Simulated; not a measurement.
# What HF and r²SCAN cost for C3H10BeSi

C3H10BeSi (SMILES [BeH2-][Si+](C)CC) has 15 atoms, and is taken here as neutral and with spin multiplicity 1. A run at the r²SCAN-D4/def2-SVP level (119 basis functions) took 2.4 s, on 2 threads of an Intel Xeon at 2.7 GHz. Every run below took under ten seconds.

Neighbour distances include: Si–C 1.91 to 1.92 Å, Be–Si 2.21 Å, C–C 1.52 Å, C–H 1.09 to 1.10 Å. Single points, run with an electronic-structure code. Each run used 2 threads of an Intel Xeon at 2.7 GHz.

| Method | Basis | Energy (hartree) | Wall time | Notes |
| --- | --- | --- | --- | --- |
| r²SCAN-D4 | def2-SVP (119 functions) | −424.16583 | 2.4 s | no search from other starts |
| HF | STO-3G (39 functions) | −418.02112 | 0.43 s |  |

No ratio is drawn from the two times, since the runs differ in settings.

The r²SCAN-D4/def2-SVP run was launched with `dft run input.yaml --threads 2 --pin off --max-ram 4350MiB --events-out events.jsonl --progress --plain --runs-dir runs`.

Times are wall-clock times, each measured once on a shared host, where other jobs can slow it. The times of the program are those of a development build of December 2026. Unless noted, its times include a search for a lower state from other starts. The results hold for the settings shown, and need not be converged.
